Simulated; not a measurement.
# The cost of calculations on WNH3O3

WNH3O3 has 8 atoms, and is taken here as neutral and with spin multiplicity 1. A run at the CCSD(T)/def2-TZVP level (182 basis functions) took 85 s, on 4 threads of an Arm Neoverse V2, building on an earlier run. Every run below took under five minutes.

Neighbour distances: W–O 1.90 Å, W–N 1.68 Å, O–H 0.97 Å. Single points, run with an electronic-structure code. Settings: def2-TZVP (182 functions); no search from other starts; core potential; started from an earlier run. Each one ran with 4 threads of an Arm Neoverse V2.

| Method | Energy (hartree) | Correlation energy (hartree) | HOMO–LUMO gap (eV) | Wall time | Notes |
| --- | --- | --- | --- | --- | --- |
| LDA | −347.46550 | – | 4.89 | 0.85 s |  |
| PBE-D4 | −349.37515 | – | 4.99 | 1.5 s |  |
| r²SCAN-D4 | −349.51765 | – | 5.44 | 2.8 s |  |
| B3LYP-D4 | −349.64109 | – | 6.86 | 2.0 s |  |
| PBE0-D4 | −349.29337 | – | 7.38 | 1.8 s |  |
| ωB97M-V | −349.42478 | – | 11.72 | 6.5 s |  |
| PBE-QIDH | −349.12906 | – | – | 3.5 s | 4 frozen orbitals |
| RPA@PBE | −349.26837 | −1.94440 | – | 3.5 s | 4 frozen orbitals |
| CCSD(T) | −348.78786 | −1.37970 | – | 85 s | 4 frozen orbitals |

No ratio to PBE-D4 is drawn for the higher levels, because of a start from an earlier run.

The CCSD(T) run was launched with `dft run in.yaml --threads 4 --pin off --events-out ev --progress --plain --max-ram 3916MiB`.

Times are wall-clock times, each measured once on a host shared with other jobs, which makes it rough. The program was a development build of December 2026, and later builds may differ in speed. The results hold for the settings shown, and need not be converged.
